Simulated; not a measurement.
The cost of calculations on C3H10O3Ti

C3H10O3Ti has 17 atoms, and is taken here with a charge of −1 and with spin multiplicity 2. A run at the PBE-QIDH/def2-TZVPD level (369 basis functions) finished in 2.5 min, on 4 threads of an Arm Neoverse V1, building on an earlier run. Every run below took under five minutes.

Neighbour distances: Ti–O 1.76 Å, C–O 1.38 Å, Ti–H 1.69 Å, C–H 1.10 to 1.11 Å. Single points, computed with an electronic-structure code. Settings: def2-TZVPD (369 functions); unrestricted; no search from other starts. Each run used 4 threads of an Arm Neoverse V1.

Method    Energy (hartree)  Wall time  Notes
PBE-D4    −1195.11888       61 s
PBE-QIDH  −1194.93002       2.5 min    11 frozen orbitals; started from an earlier run

No cost ratio is given, since the runs differ in settings. The highest filled level lies above zero in at least one run, where the extra charge is then held only by the finite basis.

The PBE-QIDH run was launched with:
    dft run in.yaml --threads 4 --pin off --events-out ev --progress --plain --max-ram 4787MiB

Each time is the wall time of a single run on a host shared with other jobs, which makes it rough. The program was a development build of December 2026, and later builds may differ in speed. Results belong to these settings; their convergence is not shown here.
